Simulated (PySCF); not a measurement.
# What OPBE and PBE0 cost for C3H8ClF3Si3

C3H8ClF3Si3 (SMILES C=C[SiH](F)[Si](C)(F)[SiH](F)Cl) has 18 atoms, and is taken here as neutral and with spin multiplicity 1. An NMR calculation at the PBE0/6-31G* level (172 basis functions) took 39 s in PySCF, on 1 thread of an Arm Neoverse V1. Every run below took under a minute.

Neighbour distances include: Si–Cl 2.02 Å, Si–Si 2.31 to 2.33 Å, Si–F 1.62 to 1.64 Å, Si–C 1.88 to 1.91 Å. NMR calculations, run with PySCF 2.14.0 (with in-house routines). Settings: 6-31G* (172 functions); density fitting. Each one ran with 1 thread of an Arm Neoverse V1.
- OPBE: 56 s; mean C shielding 110.7 ppm, mean H shielding 28.10 ppm, HOMO–LUMO gap 4.55 eV
- PBE0: 39 s; mean C shielding 108.4 ppm, mean H shielding 28.18 ppm, HOMO–LUMO gap 6.42 eV

At the same numerical settings on the same kind of machine, PBE0 took about 0.69 times as long as OPBE. A ratio under one can come from fewer iterations or a quieter host.

Times are wall-clock times, each measured once on a host shared with other jobs, which makes it rough. The results hold for the settings shown, and need not be converged.
